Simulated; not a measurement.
# Timings for C7H8Si: r²SCAN, CCSD(T) and more

C7H8Si (SMILES C#CC1=C[SiH](C)C=C1) has 16 atoms, and is taken here as neutral and with spin multiplicity 1. A run at the CCSD(T)/def2-SVP level (156 basis functions) finished in 31 s, on 4 threads of an Arm Neoverse V2.

Neighbour distances: Si–C 1.88 Å, C–C 1.21 to 1.49 Å, Si–H 1.50 Å, C–H 1.07 to 1.10 Å. Single points, run with an electronic-structure code. Hardware for each run: 4 threads of an Arm Neoverse V2.
- MP2 (def2-TZVPP, 371 functions; 12 frozen orbitals): 11 s; energy −559.90962 hartree, correlation energy −1.21920 hartree
- CCSD(T) (def2-SVP, 156 functions; 12 frozen orbitals): 31 s; energy −559.40330 hartree, correlation energy −1.11383 hartree

No ratio is drawn from the two times, since the runs differ in settings.

Another geometry was used too. Neighbour distances: Si–C 1.88 to 1.90 Å, C–C 1.20 to 1.47 Å, Si–H 1.47 Å, C–H 1.05 to 1.09 Å. Single point, computed with an electronic-structure code. Settings: def2-SVP (156 functions); no search from other starts. r²SCAN-D4 took 1.7 s on 4 threads of an Arm Neoverse V2. Result: energy −560.47488 hartree.

The CCSD(T)/def2-SVP run was launched with `dft run input.yaml --threads 4 --pin off --max-ram 7830MiB --events-out events.jsonl --progress --plain --runs-dir runs`.

Each time is the wall time of a single run on a host shared with other jobs, which makes it rough. The program was a development build of December 2026, and later builds may differ in speed. Unless noted, its times include a search for a lower state from other starts. The results hold for the settings shown, and need not be converged.
